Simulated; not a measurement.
# How long does r²SCAN take for C3HClFN2?

C3HClFN2 (SMILES Fc1cn[n-]c1Cl) has 8 atoms, and is taken here with a charge of −1 and with spin multiplicity 1. A run at the r²SCAN-D4/def2-SVPD level (158 basis functions) needed 1.6 s, on 4 threads of an Arm Neoverse V2.

Neighbour distances include: C–Cl 1.72 Å, C–F 1.37 Å, N–N 1.33 Å, C–N 1.33 to 1.34 Å. Single points, computed with an electronic-structure code. Each run used 4 threads of an Arm Neoverse V2.

| Method | Basis | Energy (hartree) | Wall time | Notes |
| --- | --- | --- | --- | --- |
| r²SCAN-D4 | def2-SVPD (158 functions) | −783.91697 | 1.6 s | no search from other starts |
| HF | STO-3G (40 functions) | −772.75977 | 0.10 s |  |

No cost ratio is given, since the runs differ in settings.

The r²SCAN-D4/def2-SVPD run was launched with `dft run input.yaml --threads 4 --pin off --max-ram 7830MiB --events-out events.jsonl --progress --plain --runs-dir runs`.

Times are wall-clock times, each measured once on a shared host, where other jobs can slow it. The times of the program are those of a development build of December 2026. Unless noted, its times include a search for a lower state from other starts. The results hold for the settings shown, and need not be converged.
